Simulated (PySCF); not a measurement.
# What CAM-B3LYP and PBE0 cost for C5H6F2O

C5H6F2O (SMILES FC(F)=COC1CC1) has 14 atoms, and is taken here as neutral and with spin multiplicity 1. An NMR calculation at the PBE0/pcSseg-1 level (166 basis functions) took 34 s in PySCF, on 1 thread of an Arm Neoverse N1. Every run below took under five minutes.

Neighbour distances: C–F 1.34 Å, C–O 1.35 to 1.41 Å, C–C 1.33 to 1.50 Å, C–H 1.08 to 1.09 Å. NMR calculation with field gradients, computed with PySCF 2.14.0 (with in-house routines). Settings: pcSseg-1 (166 functions); density fitting. PBE0 took 34 s on 1 thread of an Arm Neoverse N1. Result: mean C shielding 115.9 ppm, mean H shielding 29.63 ppm, HOMO–LUMO gap 7.69 eV.

Another geometry was used too. Neighbour distances: C–F 1.31 to 1.32 Å, C–O 1.32 to 1.39 Å, C–C 1.30 to 1.54 Å, C–H 1.09 to 1.12 Å. TDDFT calculation with polarisability, computed with PySCF 2.14.0 (with in-house routines). Settings: def2-SVPD (217 functions); density fitting. CAM-B3LYP (5 singlets and 2 triplets) took 67 s on 1 thread of an Arm Neoverse N1. Result: lowest singlet excitation 6.10 eV, HOMO–LUMO gap 9.18 eV.

Each time is the wall time of a single run on a host shared with other jobs, which makes it rough. Results belong to these settings; their convergence is not shown here.
